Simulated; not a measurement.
# What PBE and RPA@PBE cost for Sn4Se3

Sn4Se3 has 7 atoms, and is taken here as neutral and with spin multiplicity 1. A run at the RPA@PBE/def2-SVP level (200 basis functions) needed 16 s, on 4 threads of an Arm Neoverse V2, building on an earlier run. Every run below took under a minute.

Neighbour distances: Sn–Sn 2.94 to 3.15 Å, Sn–Se 2.58 to 2.92 Å. Single points, computed with an electronic-structure code. Settings: no search from other starts; core potential; started from an earlier run. Hardware for each run: 4 threads of an Arm Neoverse V2.
- PBE-D4 (def2-SVP, 200 functions): 4.6 s; energy −8060.25901 hartree, HOMO–LUMO gap 1.37 eV
- r²SCAN-D4 (def2-TZVP, 344 functions): 22 s; energy −8062.50452 hartree, HOMO–LUMO gap 1.55 eV
- PBE0-D4 (def2-SVP, 200 functions): 11 s; energy −8060.49726 hartree, HOMO–LUMO gap 2.57 eV
- MP2 (def2-SVP, 200 functions; 43 frozen orbitals): 13 s; energy −8053.39962 hartree, correlation energy −1.09740 hartree
- RPA@PBE (def2-SVP, 200 functions; 43 frozen orbitals): 16 s; energy −8053.82112 hartree, correlation energy −1.62848 hartree

No ratio to PBE-D4/def2-SVP is drawn for the higher levels, because of different settings or a start from an earlier run.

The RPA@PBE/def2-SVP run was launched with `dft run in.yaml --threads 4 --pin off --events-out ev --progress --plain --max-ram 4787MiB`.

Each time is the wall time of a single run on a shared host, where other jobs can slow it. The times of the program are those of a development build of December 2026. The results hold for the settings shown, and need not be converged.
